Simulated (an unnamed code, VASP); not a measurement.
# How long does r²SCAN take for KIr?

The system is a crystal of composition KIr. A relaxation of cell and atoms at the r²SCAN level (6 atoms, 12×12×8 k mesh) took 94 min in VASP, with 1 MPI rank on an Intel Xeon.

Starting cell: 6 atoms, space group P6/mmm, edges of 5.733, 5.733 and 5.453 Å, angles of 90°, 90° and 120°, 25.87 Å³ per atom. Relaxation of cell and atoms, computed with VASP 6.6.1. Settings: plane waves to 600 eV with PAW (Ir, K_sv); a 12×12×8 k mesh; no spin polarisation. r²SCAN took 94 min with 1 MPI rank on an Intel Xeon. Result: relaxed volume 26.29 Å³/atom, no gap.

The time of r²SCAN includes a first step with PBE, which took 8.2 min.

Starting cell: 4 atoms, space group P6/mmm, edges of 5.302, 5.302 and 4.943 Å, angles of 90°, 90° and 120°, 30.09 Å³ per atom. Relaxation of cell and atoms, computed with the unnamed code. Settings: plane waves to 420 eV with PAW; a 6×6×4 k mesh; no spin polarisation; PBE. Result: relaxed volume 26.14 Å³/atom, no gap.

Each step of the r²SCAN run was launched with `mpirun -np 1 vasp_std > vasp.out`.

Each time is the wall time of a single run on a host shared with other jobs, which makes it rough. The results hold for the settings shown, and need not be converged.
